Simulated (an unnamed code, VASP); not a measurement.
# What HSE06 cost for In11Ga5P16

The system is an interface cell of composition In11Ga5P16. A run at the HSE06+SOC level (32 atoms, 4×3×1 k mesh) needed 2.2 min in the unnamed code, on one NVIDIA H100 GPU and 10 threads of an AMD EPYC 7R13 (Zen 3).

Cell: 32 atoms, edges of 3.846, 5.438 and 34.008 Å, angles of 90°. Single point with forces, populations and analysis of states, run with the unnamed code. Settings: plane waves to 420 eV with fully relativistic PAW; a 4×3×1 k mesh; noncollinear spin. HSE06+SOC took 2.2 min on one NVIDIA H100 GPU and 10 threads of an AMD EPYC 7R13 (Zen 3). Result: gap 0.64 eV, largest force 0.070 eV/Å.

The cell is the same as above. Single point with forces, stress and fields on a grid, computed with VASP 6.6.1. Settings: plane waves to 400 eV with PAW (Ga_d, In_d, P); a 6×4×1 k mesh; no spin polarisation; PBEsol with 1 MPI rank on an Intel Xeon (Emerald Rapids). Result: gap 0.05 eV, largest force 0.014 eV/Å.

The HSE06+SOC run was launched with `dft run in.yaml --threads 10 --pin off --max-ram 102600MiB --runs-dir r --events-out ev --progress --plain --backend cuda --devices 0, --max-vram 75GiB`.

Times are wall-clock times, each measured once on a host shared with other jobs, which makes it rough. Other jobs may have used the GPU too. The unnamed code was a development build of December 2026, and later builds may differ in speed. With spin, its times can include a search for a lower state. Gaps lie between the cell's highest filled and lowest empty level on the k mesh. Results belong to these settings; their convergence is not shown here.
